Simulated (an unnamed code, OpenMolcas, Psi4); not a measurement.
# GaH2O at 14 levels of theory: results, times and hardware

GaH2O has 4 atoms, and is taken here as neutral and with spin multiplicity 2. A run at the CCSDTQ/cc-pVDZ level (51 basis functions) took 70 s in the unnamed code, on one NVIDIA H100 GPU and 2 threads of an AMD EPYC 7R13 (Zen 3).

Neighbour distances: Ga–O 1.79 Å, Ga–H 1.56 Å. Single points, computed with the unnamed code.

| Method | Basis | Energy (hartree) | Correlation energy (hartree) | Wall time | Hardware | Notes |
| --- | --- | --- | --- | --- | --- | --- |
| PBE | cc-pVDZ (51 functions) | −2000.79625 | – | 2.3 s | 1 thread, AMD EPYC 7R13 (Zen 3) | unrestricted |
| r²SCAN | cc-pVDZ (51 functions) | −2001.12524 | – | 2.9 s | 1 thread, AMD EPYC 7R13 (Zen 3) | unrestricted |
| HF | cc-pVDZ (51 functions) | −1999.20471 | – | 1.9 s | 1 thread, AMD EPYC 7R13 (Zen 3) | unrestricted |
| B3LYP | cc-pVDZ (51 functions) | −2001.22628 | – | 1.7 s | 1 thread, AMD EPYC 7R13 (Zen 3) | unrestricted |
| PBE0 | cc-pVDZ (51 functions) | −2000.83783 | – | 2.0 s | 1 thread, AMD EPYC 7R13 (Zen 3) | unrestricted |
| ωB97M-V | cc-pVDZ (51 functions) | −2001.03976 | – | 7.5 s | 1 thread, AMD EPYC 7R13 (Zen 3) | unrestricted |
| B2PLYP | cc-pVDZ (51 functions) | −2000.68966 | – | 3.4 s | 1 thread, AMD EPYC 7R13 (Zen 3) | 15 frozen orbitals; unrestricted |
| RPA@PBE | cc-pVDZ (51 functions) | −1999.55134 | −0.40155 | 3.6 s | 1 thread, AMD EPYC 7R13 (Zen 3) | 15 frozen orbitals; unrestricted |
| CCSD(T) | cc-pVDZ (51 functions) | −1999.44620 | −0.24149 | 7.5 s | 1 thread, AMD EPYC 7R13 (Zen 3) | 15 frozen orbitals; unrestricted |
| CCSD(T) | cc-pVTZ (101 functions) | −1999.60847 | −0.30465 | 18 s | 1 × NVIDIA H100 + 2 threads, AMD EPYC 7R13 (Zen 3) | 15 frozen orbitals; unrestricted; also forces |
| CCSDT(Q) | cc-pVDZ (51 functions) | −1999.44767 | −0.24295 | 21 s | 1 thread, AMD EPYC 7R13 (Zen 3) | 15 frozen orbitals; unrestricted |
| CCSDTQ | cc-pVDZ (51 functions) | −1999.44761 | −0.24689 | 70 s | 1 × NVIDIA H100 + 2 threads, AMD EPYC 7R13 (Zen 3) | 15 frozen orbitals; restricted open-shell |

No ratio to PBE/cc-pVDZ is drawn for the higher levels, because of different hardware or settings or searches for a lower state. CCSDT(Q)/cc-pVDZ lies 1.47 millihartree below CCSD(T)/cc-pVDZ.

Neighbour distances: Ga–O 1.79 Å, Ga–H 1.56 Å. Single points, computed with Psi4 1.11. Settings: unrestricted.

| Method | Basis | Energy (hartree) | Correlation energy (hartree) | Dipole (D) | Hardware | Notes |
| --- | --- | --- | --- | --- | --- | --- |
| TPSS | 6-311G** (74 functions) | −2001.19451 | – | 2.00 | 1 thread, AMD EPYC 7R43 (Zen 3) |  |
| PBE0 | def2-SVP (56 functions) | −2000.55989 | – | 1.95 | 1 thread, Intel Xeon Platinum 8259CL (Cascade Lake) |  |
| MP2 | def2-SVPD (77 functions) | −2013.77016 | −0.37188 | – | 1 thread, AMD EPYC 7R43 (Zen 3) | 10 frozen orbitals; DKH3 |

No ratio to TPSS/6-311G** is drawn for PBE0/def2-SVP or MP2/def2-SVPD, since the runs differ in hardware or settings.

The geometry is the same as just above. Single points with forces, run with OpenMolcas 26.06. Settings: unrestricted. Each one ran with 1 thread of an Arm Neoverse V1.

| Method | Basis | Energy (hartree) | Dipole (D) |
| --- | --- | --- | --- |
| LDA | Ahlrichs_VTZ (57 functions) | −1997.56804 | 2.80 |
| TPSS | 6-311G** (74 functions) | −2001.19451 | 2.00 |
| HF | def2-SVP (56 functions) | −1998.92291 | 2.18 |
| PBE0 | def2-SVP (56 functions) | −2000.55988 | 1.95 |

The CCSDTQ/cc-pVDZ run was launched with `dft run in.yaml --threads 2 --pin off --events-out ev --progress --plain --max-ram 24576MiB --backend cuda --devices 0, --max-vram 18GiB`.

Times are wall-clock times, each measured once on a shared host, where other jobs can slow it. Other jobs may have used the GPU too. The times of the unnamed code are those of a development build of December 2026. Unless noted, its times include a search for a lower state from other starts. The results hold for the settings shown, and need not be converged.
